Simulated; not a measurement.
# How long does r²SCAN take for TiAg?

The system is a crystal of composition TiAg. A relaxation of cell and atoms at the r²SCAN level (2 atoms, 18×18×18 k mesh) took 71 s, on 1 thread of a virtual AMD Turin (Zen 5). Every run below took under five minutes.

Starting cell: 2 atoms, space group Pm-3m, edges of 3.264 Å, angles of 90°, 17.39 Å³ per atom. Relaxations of cell and atoms, run with an electronic-structure code. Settings: an 18×18×18 k mesh; no spin polarisation.

| Method | Basis | Relaxed volume (Å³/atom) | Gap (eV) | Wall time | Hardware |
| --- | --- | --- | --- | --- | --- |
| PBE | PAW, 420 eV | 17.56 | none | 37 s | 1 thread, Arm Neoverse V1 |
| r²SCAN | PAW, 500 eV | 17.18 | none | 71 s | 1 thread, virtual AMD Turin (Zen 5) |

No cost ratio is given, since the runs differ in hardware and settings.

The r²SCAN run was launched with `dft run input.yaml --threads 1 --pin off --max-ram 3072MiB --backend cpu --events-out ev --progress --plain --runs-dir out`.

Each time is the wall time of a single run on a shared host, where other jobs can slow it. The times of the program are those of a development build of December 2026. Results belong to these settings; their convergence is not shown here.
